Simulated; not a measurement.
# The cost of calculations on LuY5O9

The system is a crystal of composition LuY5O9. A run at the HSE06 level (15 atoms, 4×4×2 k mesh) finished in 1.8 min, on one NVIDIA H100 GPU and 2 threads of an AMD EPYC 7R13 (Zen 3).

Cell: 15 atoms, space group Cm, edges of 7.189, 7.189 and 8.585 Å, angles of 100.2°, 100.2° and 27.9°, 13.61 Å³ per atom. Single points with forces, stress and bands on a path, run with an electronic-structure code. Settings: no spin polarisation. Each one ran with one NVIDIA H100 GPU and 2 threads of an AMD EPYC 7R13 (Zen 3).

| Method | Basis | k mesh | Gap (eV) | Pressure (GPa) | Largest force (eV/Å) | Wall time | Notes |
| --- | --- | --- | --- | --- | --- | --- | --- |
| PBE | PAW, 420 eV | 8×8×4 | 3.95 | 2.7 | 0.117 | 24 s | also fields on a grid |
| r²SCAN | PAW, 500 eV | 8×8×4 | 4.45 | 0.0 | 0.003 | 24 s |  |
| HSE06 | PAW, 420 eV | 4×4×2 | 5.56 | −0.7 | 0.150 | 1.8 min |  |
| PBE0 | PAW, 420 eV | 4×4×2 | 6.31 | −0.7 | 0.147 | 1.8 min |  |

No ratio to PBE is drawn for r²SCAN, HSE06 or PBE0, since the runs differ in settings.

Starting cell: 15 atoms, space group Cm, edges of 7.245, 7.245 and 8.632 Å, angles of 100.4°, 100.4° and 27.8°, 13.85 Å³ per atom. Relaxation of cell and atoms, computed with an electronic-structure code. Settings: plane waves to 500 eV with PAW; an 8×8×4 k mesh; no spin polarisation. r²SCAN took 58 s on one NVIDIA H100 GPU and 2 threads of an AMD EPYC 7R13 (Zen 3). Result: relaxed volume 13.61 Å³/atom, gap 4.45 eV.

Each time is the wall time of a single run on a host shared with other jobs, which makes it rough. Other jobs may have used the GPU too. The program was a development build of December 2026, and later builds may differ in speed. Gaps are read on the k mesh, which can miss the band edges. The results hold for the settings shown, and need not be converged.
